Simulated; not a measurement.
Ga2AsP: results and run times by method

The system is a periodic cell of composition Ga2AsP. A run at the HSE06 level (64 atoms, 1×1×1 k mesh) took 34 s, on one NVIDIA GB300 GPU and 8 threads of an Arm Neoverse V2. Every run below took under a minute.

Cell: 64 atoms, space group P1, edges of 11.093 Å, angles of 90°, 21.33 Å³ per atom. Single point with forces, populations and analysis of states, run with an electronic-structure code. Settings: plane waves to 420 eV with PAW; a 1×1×1 k mesh; no spin polarisation. HSE06 took 34 s on one NVIDIA GB300 GPU and 8 threads of an Arm Neoverse V2. Result: gap 2.09 eV, largest force 0.082 eV/Å.

Starting cell: 64 atoms, space group P1, edges of 11.098 Å, angles of 90°, 21.36 Å³ per atom. Relaxation of the atoms and part of the cell, computed with an electronic-structure code. Further output: populations. Settings: plane waves to 420 eV with PAW; a 1×1×1 shifted k mesh; no spin polarisation; symmetry off. PBEsol took 8.2 s on one NVIDIA GB300 GPU and 8 threads of an Arm Neoverse V2. Result: relaxed volume 21.33 Å³/atom, gap 1.56 eV.

The HSE06 run was launched with:
    dft run in.yaml --threads 8 --pin off --max-ram 118750MiB --runs-dir r --events-out ev --progress --plain --backend cuda --devices 0,

Each time is the wall time of a single run on a shared host, where other jobs can slow it. Other jobs may have used the GPU too. The program was a development build of December 2026, and later builds may differ in speed. Gaps are read on the k mesh, which can miss the band edges. Results belong to these settings; their convergence is not shown here.
